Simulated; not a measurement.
GeF3: results and run times by method

The system is a crystal of composition GeF3. A run at the r²SCAN level (8 atoms, 6×6×6 k mesh) finished in 12 s, on 1 thread of an Intel Xeon Platinum 8375C (Ice Lake). Every run below took under a minute.

Starting cell: 8 atoms, space group R-3m, edges of 5.621 Å, angles of 53.3°, 13.25 Å³ per atom. Relaxation of cell and atoms, run with an electronic-structure code. Settings: plane waves to 420 eV with PAW; a 6×6×6 k mesh; no spin polarisation. PBE took 23 s on 1 thread of an Intel Xeon Platinum 8375C (Ice Lake). Result: relaxed volume 13.23 Å³/atom, gap 2.91 eV.

Another cell: 8 atoms, space group R-3m, edges of 5.616 Å, angles of 53.4°, 13.23 Å³ per atom. Single point with forces and stress, run with an electronic-structure code. Settings: plane waves to 500 eV with PAW; a 6×6×6 k mesh; no spin polarisation. r²SCAN took 12 s on 1 thread of an Intel Xeon Platinum 8375C (Ice Lake). Result: gap 3.31 eV, pressure −5.5 GPa, largest force 0.546 eV/Å.

The forces show that the atoms are well away from equilibrium.

The r²SCAN run was launched with:
    dft run input.yaml --threads 1 --pin off --max-ram 2560MiB --backend cpu --events-out ev --progress --plain --runs-dir out

Times are wall-clock times, each measured once on a host shared with other jobs, which makes it rough. The program was a development build of December 2026, and later builds may differ in speed. Gaps are read on the k mesh, which can miss the band edges. Results belong to these settings; their convergence is not shown here.
